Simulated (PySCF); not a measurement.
# Timings for YbCl2: TPSS and B3LYP

YbCl2 has 3 atoms, and is taken here as neutral and with spin multiplicity 1. A run at the B3LYP level (67 basis functions) finished in 1.6 s in PySCF, on 2 threads of an Arm Neoverse V2, building on an earlier run. Every run below took under ten seconds.

Neighbour distances: Yb–Cl 2.56 Å. Single points with forces, run with PySCF 2.14.0. Settings: Yb lcecp-0-SVP with ECP60, Cl def2-SVP (67 functions); density fitting; 14 f electrons in the core, outside the multiplicity; started from an earlier run. Each run used 2 threads of an Arm Neoverse V2.

| Method | Energy (hartree) | HOMO–LUMO gap (eV) | Dipole (D) | Wall time |
| --- | --- | --- | --- | --- |
| TPSS | −953.31401 | 3.86 | 2.79 | 2.2 s |
| B3LYP | −953.30759 | 4.86 | 2.80 | 1.6 s |

No cost ratio is given, because of a start from an earlier run.

The B3LYP run was launched with `OMP_NUM_THREADS=2 python run.py`.

Each time is the wall time of a single run on a shared host, where other jobs can slow it. Results belong to these settings; their convergence is not shown here.
